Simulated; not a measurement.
What PBE and CCSD(T) cost for AlSiH4O

AlSiH4O (SMILES [OH][AlH][SiH2-]) has 7 atoms, and is taken here with a charge of −1 and with spin multiplicity 1. A run at the CCSD(T)/def2-TZVPPD level (204 basis functions) finished in 43 s, on 2 threads of an Arm Neoverse V2. Every run below took under a minute.

Neighbour distances include: Al–Si 2.40 Å, Al–O 1.75 Å, Si–H 1.53 Å, Al–H 1.65 Å. Single points, run with an electronic-structure code. Settings: def2-TZVPPD (204 functions). Hardware for each run: 2 threads of an Arm Neoverse V2.

Method     Energy (hartree)  Correlation energy (hartree)  HOMO–LUMO gap (eV)  Wall time  Notes
PBE-D4     −609.30364        –                             –                   2.0 s
r²SCAN-D4  −609.57577        –                             –                   4.1 s
B3LYP-D4   −609.72665        –                             –                   3.6 s
PBE0-D4    −609.35080        –                             3.70                3.1 s
ωB97M-V    −609.59498        –                             –                   12 s
CCSD(T)    −608.65442        −0.52672                      –                   43 s       11 frozen orbitals

At the same numerical settings on the same kind of machine, r²SCAN-D4 took about 2.0 times as long as PBE-D4, ωB97M-V about 5.6 times and CCSD(T) about 21 times.

The CCSD(T) run was launched with:
    dft run in.yaml --threads 2 --pin off --events-out ev --progress --plain --max-ram 4352MiB

Each time is the wall time of a single run on a host shared with other jobs, which makes it rough. The times of the program are those of a development build of December 2026. Unless noted, its times include a search for a lower state from other starts. The results hold for the settings shown, and need not be converged.
